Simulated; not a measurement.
# How long does CCSD(T) take for CH8O4Si2?

CH8O4Si2 (SMILES CO[SiH2]O[SiH](O)O) has 15 atoms, and is taken here as neutral and with spin multiplicity 1. A run at the CCSD(T)/def2-TZVPP level (351 basis functions) finished in 36 s, on one NVIDIA H100 GPU and 2 threads of an AMD EPYC 7R13 (Zen 3).

Neighbour distances include: Si–O 1.62 to 1.65 Å, C–O 1.41 Å, Si–H 1.47 to 1.48 Å, O–H 0.96 to 0.97 Å. Single points, run with an electronic-structure code. Each run used one NVIDIA H100 GPU and 2 threads of an AMD EPYC 7R13 (Zen 3).

| Method | Basis | Energy (hartree) | Correlation energy (hartree) | HOMO–LUMO gap (eV) | Dipole (D) | Wall time | Notes |
| --- | --- | --- | --- | --- | --- | --- | --- |
| PBE-D4 | def2-TZVPP (351 functions) | −922.54327 | – | 6.52 | 3.40 | 13 s | also forces |
| r²SCAN-D4 | def2-TZVPP (351 functions) | −923.00239 | – | 7.35 | 3.50 | 8.5 s | also forces |
| B3LYP-D4 | def2-TZVPP (351 functions) | −923.28865 | – | 8.44 | 3.58 | 12 s | also forces |
| PBE0-D4 | def2-TZVPP (351 functions) | −922.61099 | – | 8.89 | – | 8.5 s |  |
| ωB97X-V | def2-TZVPP (351 functions) | −923.01708 | – | 13.34 | – | 9.5 s |  |
| B2PLYP | def2-TZVPP (351 functions) | −922.75719 | – | – | – | 18 s | 15 frozen orbitals |
| MP2 | def2-QZVPP (665 functions) | −921.79435 | −1.46994 | – | – | 15 s | 15 frozen orbitals |
| CCSD(T) | def2-TZVPP (351 functions) | −921.73973 | −1.45189 | – | – | 36 s | 15 frozen orbitals |

No ratio to PBE-D4/def2-TZVPP is drawn for the higher levels, because of different settings or a GPU on a shared host.

The CCSD(T)/def2-TZVPP run was launched with `dft run in.yaml --threads 2 --pin off --events-out ev --progress --plain --max-ram 32768MiB --backend cuda --devices 0, --max-vram 18GiB`.

Times are wall-clock times, each measured once on a shared host, where other jobs can slow it. Other jobs may have used the GPU too. The times of the program are those of a development build of December 2026. Unless noted, its times include a search for a lower state from other starts. Results belong to these settings; their convergence is not shown here.
